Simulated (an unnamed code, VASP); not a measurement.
TaW at 5 levels of theory: results, times and hardware

The system is a crystal of composition TaW. A run at the HSE06 level (2 atoms, 6×6×4 k mesh) took 21 s in the unnamed code, on one NVIDIA H100 GPU and 2 threads of an AMD EPYC 7R13 (Zen 3).

Cell: 2 atoms, space group Cmmm, edges of 2.816, 2.816 and 4.521 Å, angles of 90°, 90° and 110°, 16.84 Å³ per atom. Single points with forces and stress, run with the unnamed code. Settings: a 6×6×4 k mesh; no spin polarisation.

Method  Basis        Gap (eV)  Pressure (GPa)  Wall time  Hardware                                             Notes
PBE     PAW, 420 eV  none      3.1             2.5 s      1 thread, Intel Xeon Platinum 8259CL (Cascade Lake)
r²SCAN  PAW, 500 eV  none      −0.6            7.4 s      1 thread, Arm Neoverse V2
HSE06   PAW, 420 eV  none      −0.9            21 s       1 × NVIDIA H100 + 2 threads, AMD EPYC 7R13 (Zen 3)   also fields on a grid
PBE0    PAW, 420 eV  none      −0.8            31 s       1 × NVIDIA H100 + 2 threads, AMD EPYC 7R13 (Zen 3)

No ratio to PBE is drawn for r²SCAN, HSE06 or PBE0, since the runs differ in hardware and settings.

The starting cell is the same as above. Relaxations of cell and atoms, run with VASP 6.6.1. Settings: no spin polarisation.

Method  Basis                      k mesh  Relaxed volume (Å³/atom)  Gap (eV)  Hardware
PBEsol  PAW (Ta_pv, W_sv), 500 eV  9×9×6   16.56                     none      1 MPI rank, Intel Xeon
r²SCAN  PAW (Ta_pv, W_sv), 600 eV  8×8×5   16.85                     none      1 MPI rank, Intel Xeon Platinum 8488C (Sapphire Rapids)

Each step of the r²SCAN (VASP) run was launched with:
    mpirun -np 1 vasp_std > vasp.out

Times are wall-clock times, each measured once on a shared host, where other jobs can slow it. Other jobs may have used the GPU too. The unnamed code was a development build of December 2026, and later builds may differ in speed. Results belong to these settings; their convergence is not shown here.
